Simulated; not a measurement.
# CHBrFSi: results and run times by method

CHBrFSi (SMILES [CH+]=[Si](F)Br) has 5 atoms, and is taken here with a charge of +1 and with spin multiplicity 3, which need not be its ground state. A run at the CCSD(T)/def2-TZVP level (153 basis functions) finished in 11 min, on 1 thread of an Intel Xeon at 2.5 GHz (Skylake/Cascade Lake).

Neighbour distances: Si–Br 2.12 Å, Si–F 1.58 Å, Si–C 1.76 Å, C–H 1.09 Å. Single points, run with an electronic-structure code. Settings: unrestricted. Hardware for each run: 1 thread of an Intel Xeon at 2.5 GHz (Skylake/Cascade Lake).

| Method | Basis | Energy (hartree) | Correlation energy (hartree) | Wall time | Notes |
| --- | --- | --- | --- | --- | --- |
| PBE0 | def2-TZVPD (186 functions) | −3001.36805 | – | 34 s | also forces |
| CCSD(T) | def2-TZVP (153 functions) | −2999.79326 | −0.75716 | 11 min | 16 frozen orbitals |

No cost ratio is given, since the runs differ in settings.

The CCSD(T)/def2-TZVP run was launched with `dft run input.yaml --threads 1 --pin off --max-ram 2610MiB --events-out events.jsonl --progress --plain --runs-dir runs`.

Times are wall-clock times, each measured once on a host shared with other jobs, which makes it rough. The program was a development build of December 2026, and later builds may differ in speed. Unless noted, its times include a search for a lower state from other starts. Results belong to these settings; their convergence is not shown here.
